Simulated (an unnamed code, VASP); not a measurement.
# What r²SCAN cost for Mg2BeS3

The system is a crystal of composition Mg2BeS3. A relaxation of cell and atoms at the r²SCAN+rVV10 level (6 atoms, 8×8×8 k mesh) needed 98 s in the unnamed code, on 2 threads of an Arm Neoverse V2.

Starting cell: 6 atoms, space group Imm2, edges of 6.596 Å, angles of 147°, 60.3° and 131.1°, 19.45 Å³ per atom. Relaxation of cell and atoms, run with the unnamed code. Settings: plane waves to 500 eV with PAW; an 8×8×8 k mesh; no spin polarisation. r²SCAN+rVV10 took 98 s on 2 threads of an Arm Neoverse V2. Result: relaxed volume 19.52 Å³/atom, gap 3.76 eV.

The cell is the same as at the start above. Single point with forces, stress and fields on a grid, computed with VASP 6.6.1. Settings: plane waves to 600 eV with PAW (Be, Mg, S); a 6×6×6 k mesh; no spin polarisation; PBEsol with 1 MPI rank on a virtual AMD Turin. Result: gap 3.17 eV, pressure 0.0 GPa, largest force 0.018 eV/Å.

A busy host probably lengthened the run of PBEsol.

The r²SCAN+rVV10 run was launched with `dft run input.yaml --threads 2 --pin off --max-ram 2211MiB --backend cpu --events-out ev --progress --plain --runs-dir out`.

Times are wall-clock times, each measured once on a host shared with other jobs, which makes it rough. The unnamed code was a development build of December 2026, and later builds may differ in speed. Gaps are read on the k mesh, which can miss the band edges. Results belong to these settings; their convergence is not shown here.
